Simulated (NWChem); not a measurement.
# Timings for Al2H2OF2: HF and B3LYP

Al2H2OF2 (SMILES [F][Al]([F])[O][AlH2]) has 7 atoms, and is taken here as neutral and with spin multiplicity 1. A run at the B3LYP/6-31G* level (87 basis functions) finished in 20 s in NWChem, on 1 thread of an AMD EPYC 9R45 (Zen 5).

Neighbour distances: Al–F 1.64 Å, Al–O 1.67 to 1.68 Å, Al–H 1.53 Å. Single points with forces, run with NWChem 7.3.0. Each one ran with 1 thread of an AMD EPYC 9R45 (Zen 5).

| Method | Basis | Energy (hartree) | HOMO–LUMO gap (eV) | Dipole (D) | Wall time | Notes |
| --- | --- | --- | --- | --- | --- | --- |
| HF | 3-21G (57 functions) | −754.87307 | 13.06 | 1.75 | 2.8 s |  |
| B3LYP | 6-31G* (87 functions) | −761.21775 | – | 1.39 | 20 s | Cartesian functions |

No ratio is drawn from the two times, since the runs differ in settings.

The B3LYP/6-31G* run was launched with `nwchem job.nw > job.out`.

Each time is the wall time of a single run on a shared host, where other jobs can slow it. The results hold for the settings shown, and need not be converged.
